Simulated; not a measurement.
# What r²SCAN and CCSD(T) cost for C3H11FGeSi

C3H11FGeSi (SMILES CCC[SiH2][GeH2][F]) has 17 atoms, and is taken here as neutral and with spin multiplicity 1. A run at the CCSD(T)/def2-SVP level (161 basis functions) finished in 50 s, on 4 threads of an Arm Neoverse V1. Every run below took under a minute.

Neighbour distances include: Ge–Si 2.39 Å, Ge–F 1.76 Å, Si–C 1.89 Å, C–C 1.52 to 1.53 Å. Single points, run with an electronic-structure code. Each run used 4 threads of an Arm Neoverse V1.

| Method | Basis | Energy (hartree) | Correlation energy (hartree) | Wall time | Notes |
| --- | --- | --- | --- | --- | --- |
| MP2 | def2-TZVPP (368 functions) | −2585.05540 | −1.16739 | 12 s | 18 frozen orbitals |
| CCSD(T) | def2-SVP (161 functions) | −2584.31456 | −1.05027 | 50 s | 18 frozen orbitals |

No cost ratio is given, since the runs differ in settings.

Another geometry was used too. Neighbour distances include: Ge–Si 2.36 Å, Ge–F 1.78 Å, Si–C 1.90 Å, C–C 1.52 to 1.53 Å. Single point, computed with an electronic-structure code. Settings: def2-SVP (161 functions); no search from other starts. r²SCAN-D4 took 2.5 s on 4 threads of an Arm Neoverse V1. Result: energy −2586.64220 hartree.

The CCSD(T)/def2-SVP run was launched with `dft run input.yaml --threads 4 --pin off --max-ram 7830MiB --events-out events.jsonl --progress --plain --runs-dir runs`.

Times are wall-clock times, each measured once on a host shared with other jobs, which makes it rough. The program was a development build of December 2026, and later builds may differ in speed. Unless noted, its times include a search for a lower state from other starts. Results belong to these settings; their convergence is not shown here.
